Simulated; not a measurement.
# Timings for C4H6F2OSe: r²SCAN, CCSD(T) and more

C4H6F2OSe (SMILES C[Se]CC(=O)C(F)F) has 14 atoms, and is taken here as neutral and with spin multiplicity 1. A run at the CCSD(T)/def2-SVP level (160 basis functions) needed 77 s, on 4 threads of an Arm Neoverse V2. Every run below took under five minutes.

Neighbour distances include: C–Se 1.96 to 1.99 Å, C–F 1.37 Å, C–O 1.22 Å, C–C 1.50 to 1.55 Å. Single points, run with an electronic-structure code. Each run used 4 threads of an Arm Neoverse V2.
- MP2 (def2-TZVPP, 349 functions; 16 frozen orbitals): 12 s; energy −2830.37304 hartree, correlation energy −1.66593 hartree
- CCSD(T) (def2-SVP, 160 functions; 16 frozen orbitals): 77 s; energy −2829.30713 hartree, correlation energy −1.41490 hartree

No ratio is drawn from the two times, since the runs differ in settings.

Another geometry was used too. Neighbour distances include: C–Se 1.95 to 1.99 Å, C–F 1.35 to 1.36 Å, C–O 1.21 Å, C–C 1.48 to 1.54 Å. Single point, run with an electronic-structure code. Settings: def2-SVP (160 functions); no search from other starts. r²SCAN-D4 took 2.3 s on 4 threads of an Arm Neoverse V2. Result: energy −2831.64578 hartree.

The CCSD(T)/def2-SVP run was launched with `dft run input.yaml --threads 4 --pin off --max-ram 7830MiB --events-out events.jsonl --progress --plain --runs-dir runs`.

Times are wall-clock times, each measured once on a shared host, where other jobs can slow it. The times of the program are those of a development build of December 2026. Unless noted, its times include a search for a lower state from other starts. The results hold for the settings shown, and need not be converged.
